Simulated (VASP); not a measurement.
What PBE and r²SCAN cost for Li3InF

The system is a crystal of composition Li3InF. A run at the r²SCAN level (5 atoms, 4×4×4 shifted k mesh) needed 59 s in VASP, with 1 MPI rank on an Intel Xeon. Every run below took under five minutes.

Cell: 5 atoms, space group Pm-3m, edges of 4.191 Å, angles of 90°, 14.72 Å³ per atom. Single points, computed with VASP 6.6.1. Each one ran with 1 MPI rank on an Intel Xeon.

Method  Basis                         k mesh         Gap (eV)  Pressure (GPa)  Wall time  Notes
LDA     PAW (F, In_d, Li_sv), 750 eV  4×4×4          none      −3.0            2.2 min    spin-polarised; also populations
PBE     PAW (F, In_d, Li_sv), 750 eV  4×4×4          none      0.6             15 s       no spin polarisation
r²SCAN  PAW (F, In_d, Li_sv), 830 eV  4×4×4 shifted  none      −0.2            59 s       no spin polarisation

No ratio to PBE is drawn for r²SCAN, since the runs differ in settings. The time of r²SCAN includes a first step with PBE, which took 13 s.

Each step of the r²SCAN run was launched with:
    mpirun -np 1 vasp_std > vasp.out

Times are wall-clock times, each measured once on a host shared with other jobs, which makes it rough. The results hold for the settings shown, and need not be converged.
